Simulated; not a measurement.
# How long does CCSD(T) take for LiSbH3?

LiSbH3 has 5 atoms, and is taken here with a charge of +1 and with spin multiplicity 1. A run at the CCSD(T)/def2-TZVPPD level (129 basis functions) finished in 8.5 s, on 2 threads of an Intel Xeon Platinum 8259CL (Cascade Lake). Every run below took under ten seconds.

Neighbour distances: Li–Sb 2.50 Å, Sb–H 1.74 Å, Li–H 1.99 Å. Single points, computed with an electronic-structure code. Settings: def2-TZVPPD (129 functions); core potential. Hardware for each run: 2 threads of an Intel Xeon Platinum 8259CL (Cascade Lake).

| Method | Energy (hartree) | Correlation energy (hartree) | HOMO–LUMO gap (eV) | Wall time | Notes |
| --- | --- | --- | --- | --- | --- |
| PBE-D4 | −249.30603 | – | – | 1.1 s |  |
| r²SCAN-D4 | −249.42789 | – | – | 1.9 s |  |
| B3LYP-D4 | −249.43791 | – | – | 1.4 s |  |
| PBE0-D4 | −249.32451 | – | 7.81 | 1.4 s |  |
| ωB97M-V | −249.27904 | – | – | 4.6 s |  |
| CCSD(T) | −248.66667 | −0.42782 | – | 8.5 s | 4 frozen orbitals |

On like hardware and at like settings, r²SCAN-D4 took about 1.7 times as long as PBE-D4, ωB97M-V about 4.1 times and CCSD(T) about 7.7 times.

The CCSD(T) run was launched with `dft run in.yaml --threads 2 --pin off --events-out ev --progress --plain --max-ram 5222MiB`.

Each time is the wall time of a single run on a host shared with other jobs, which makes it rough. The times of the program are those of a development build of December 2026. Unless noted, its times include a search for a lower state from other starts. The results hold for the settings shown, and need not be converged.
